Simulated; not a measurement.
# How long does r²SCAN take for YbNiIn4?

The system is a crystal of composition YbNiIn4. A relaxation of cell and atoms at the r²SCAN level (12 atoms, 8×8×4 k mesh) took 4.8 min, on 8 threads of an Arm Neoverse V1.

Starting cell: 12 atoms, space group Cmcm, edges of 8.618, 8.618 and 7.302 Å, angles of 90°, 90° and 150.3°, 22.37 Å³ per atom. Relaxations of cell and atoms, computed with an electronic-structure code. Settings: an 8×8×4 k mesh; no spin polarisation. Each one ran with 8 threads of an Arm Neoverse V1.

| Method | Basis | Relaxed volume (Å³/atom) | Gap (eV) | Wall time | Notes |
| --- | --- | --- | --- | --- | --- |
| PBEsol | PAW, 420 eV | 21.38 | none | 2.6 min |  |
| r²SCAN | PAW, 500 eV | 21.91 | none | 4.8 min | also fields on a grid |

No cost ratio is given, since the runs differ in settings.

The r²SCAN run was launched with `dft run input.yaml --threads 8 --pin off --max-ram 14336MiB --backend cpu --events-out ev --progress --plain --runs-dir out`.

Each time is the wall time of a single run on a shared host, where other jobs can slow it. The times of the program are those of a development build of December 2026. Results belong to these settings; their convergence is not shown here.
